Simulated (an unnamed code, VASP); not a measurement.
# Ge11Te12 at 3 levels of theory: results, times and hardware

The system is a supercell of composition Ge11Te12 with a charge of −2 per cell.

Cell: 23 atoms, edges of 8.454, 8.454 and 10.941 Å, angles of 90°, 90° and 120°, 29.44 Å³ per atom. Single points with forces, computed with the unnamed code. Settings: no spin polarisation. Hardware for each run: one NVIDIA H100 GPU and 2 threads of an AMD EPYC 7R13 (Zen 3).

| Method | Basis | k mesh | Gap (eV) | Largest force (eV/Å) | Wall time |
| --- | --- | --- | --- | --- | --- |
| PBE | PAW (an earlier set), 420 eV | 2×2×2 shifted | 0.85 | 0.269 | 11 s |
| r²SCAN | PAW (an earlier set), 500 eV | 1×1×1 shifted | 1.49 | 0.204 | 7.7 s |

No ratio is drawn from the two times, since the runs differ in settings.

Cell: 23 atoms, edges of 8.454, 8.454 and 10.941 Å, angles of 90°, 90° and 120°, 29.44 Å³ per atom. Its atoms' positions may differ from those above. Single point with forces and stress, run with VASP 6.6.1. Settings: plane waves to 410 eV with PAW (Ge_d, Te); a 1×1×1 k mesh; no spin polarisation; PBE0 (PRECFOCK = Fast) on one NVIDIA H100 GPU and 1 MPI rank on an AMD EPYC 7R13 (Zen 3). Result: largest force 0.236 eV/Å.

PBE0 includes a first step with PBE.

Each step of the PBE0 run was launched with `mpirun -np 1 vasp_gam > vasp.out`.

Times are wall-clock times, each measured once on a shared host, where other jobs can slow it. Other jobs may have used the GPU too. The times of the unnamed code are those of a development build of December 2026. Gaps lie between the cell's highest filled and lowest empty level on the k mesh. The 1×1×1 mesh is coarse, and a denser one would cost more. The results hold for the settings shown, and need not be converged.
